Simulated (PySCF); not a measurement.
Timings for C5H7FS: HSE06 and PBE0

C5H7FS (SMILES CC1C=CSC1F) has 14 atoms, and is taken here as neutral and with spin multiplicity 1. A TDDFT calculation at the PBE0/def2-SVPD level (206 basis functions) took 28 s in PySCF, on 1 thread of an Intel Xeon Platinum 8488C (Sapphire Rapids). Every run below took under a minute.

Neighbour distances: C–S 1.75 to 1.83 Å, C–F 1.37 Å, C–C 1.32 to 1.54 Å, C–H 1.07 to 1.10 Å. TDDFT calculations with polarisability, computed with PySCF 2.14.0 (with in-house routines). Settings: density fitting. Each one ran with 1 thread of an Intel Xeon Platinum 8488C (Sapphire Rapids).

Method  Basis                      Lowest singlet excitation (eV)  HOMO–LUMO gap (eV)  Wall time  Notes
HSE06   6-311G** (176 functions)   5.13                            5.65                29 s       1 singlet and 2 triplets; Tamm–Dancoff
PBE0    def2-SVPD (206 functions)  5.07                            6.29                28 s       6 singlets and 2 triplets; also fields on a grid

No cost ratio is given, since the runs differ in settings.

Times are wall-clock times, each measured once on a host shared with other jobs, which makes it rough. Results belong to these settings; their convergence is not shown here.
